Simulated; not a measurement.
# How long does r²SCAN take for LaScO3?

The system is a crystal of composition LaScO3. A run at the r²SCAN level (5 atoms, 6×6×4 k mesh) needed 16 s, on 1 thread of an Intel Xeon 6975P-C (Granite Rapids). Every run below took under five minutes.

Starting cell: 5 atoms, space group Pm, edges of 4.012, 3.874 and 5.048 Å, angles of 90°, 95.2° and 90°, 15.63 Å³ per atom. Relaxation of cell and atoms, run with an electronic-structure code. Settings: plane waves to 420 eV with PAW; a 4×4×4 k mesh; no spin polarisation. PBE took 61 s on 1 thread of an Intel Xeon 6975P-C (Granite Rapids). Result: relaxed volume 17.18 Å³/atom, gap 3.83 eV.

Another cell: 5 atoms, space group Pm, edges of 4.159, 3.833 and 5.860 Å, angles of 90°, 109.8° and 90°, 17.58 Å³ per atom. Single point with forces and stress, run with an electronic-structure code. Settings: plane waves to 500 eV with PAW; a 6×6×4 k mesh; no spin polarisation. r²SCAN took 16 s on 1 thread of an Intel Xeon 6975P-C (Granite Rapids). Result: gap 4.05 eV, pressure −1.4 GPa, largest force 0.086 eV/Å.

The r²SCAN run was launched with `dft run input.yaml --threads 1 --pin off --max-ram 2560MiB --backend cpu --events-out ev --progress --plain --runs-dir out`.

Each time is the wall time of a single run on a shared host, where other jobs can slow it. The times of the program are those of a development build of December 2026. Gaps are read on the k mesh, which can miss the band edges. Results belong to these settings; their convergence is not shown here.
